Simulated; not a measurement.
# The cost of calculations on PbSn2S3

The system is a crystal of composition PbSn2S3. A run at the r²SCAN level (12 atoms, 4×4×8 k mesh) finished in 14 min, on 1 thread of an Intel Xeon at 2.5 GHz (Skylake/Cascade Lake).

Cell: 12 atoms, space group Cmcm, edges of 8.638, 8.638 and 4.175 Å, angles of 90°, 90° and 87.9°, 25.94 Å³ per atom. Single points with forces and stress, computed with an electronic-structure code. Settings: no spin polarisation.
- LDA (plane waves to 420 eV with PAW; 4×4×8 mesh; also bands on a path, DOS, populations and fields on a grid): 8.4 min on 1 thread of an Intel Xeon at 2.5 GHz (Skylake/Cascade Lake); gap 0.57 eV, pressure −4.4 GPa, largest force 0.199 eV/Å
- PBE (plane waves to 420 eV with PAW; 2×2×4 mesh): 6.8 s on 4 threads of an Arm Neoverse N1; gap 0.77 eV, pressure 0.1 GPa, largest force 0.039 eV/Å
- r²SCAN (plane waves to 500 eV with PAW; 4×4×8 mesh; also bands on a path, DOS, populations and fields on a grid): 14 min on 1 thread of an Intel Xeon at 2.5 GHz (Skylake/Cascade Lake); gap 0.87 eV, pressure −1.2 GPa, largest force 0.181 eV/Å

No ratio to PBE is drawn for r²SCAN, since the runs differ in hardware and settings.

The r²SCAN run was launched with `dft run input.yaml --threads 1 --pin off --max-ram 2560MiB --backend cpu --events-out ev --progress --plain --runs-dir out`.

Each time is the wall time of a single run on a host shared with other jobs, which makes it rough. The program was a development build of December 2026, and later builds may differ in speed. Gaps are read on the k mesh, which can miss the band edges. Results belong to these settings; their convergence is not shown here.
